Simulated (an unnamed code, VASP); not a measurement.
# Timings for Rh2PdS4: r²SCAN

The system is a crystal of composition Rh2PdS4. A relaxation of cell and atoms at the r²SCAN+rVV10 level (7 atoms, 4×4×6 k mesh) took 83 min in VASP, with 1 MPI rank on an AMD EPYC (Zen 5).

Starting cell: 7 atoms, space group P-42m, edges of 5.114, 5.114 and 4.805 Å, angles of 90°, 17.95 Å³ per atom. Relaxation of cell and atoms, computed with VASP 6.6.1. Settings: plane waves to 550 eV with PAW (Pd, Rh_pv, S); a 4×4×6 k mesh; no spin polarisation. r²SCAN+rVV10 took 83 min with 1 MPI rank on an AMD EPYC (Zen 5). Result: relaxed volume 18.76 Å³/atom, no gap.

The time of r²SCAN+rVV10 includes a first relaxation with PBE, which took 12 min.

Starting cell: 7 atoms, space group P1, edges of 5.014, 5.161 and 4.894 Å, angles of 90.5°, 89.5° and 89.3°, 18.09 Å³ per atom. Relaxation of cell and atoms, run with the unnamed code. Further output: fields on a grid. Settings: plane waves to 420 eV with PAW; a 4×4×4 k mesh; no spin polarisation; PBEsol. Result: relaxed volume 16.95 Å³/atom, no gap.

Each step of the r²SCAN+rVV10 run was launched with `mpirun -np 1 vasp_std > vasp.out`.

Each time is the wall time of a single run on a host shared with other jobs, which makes it rough. The unnamed code was a development build of December 2026. Results belong to these settings; their convergence is not shown here.
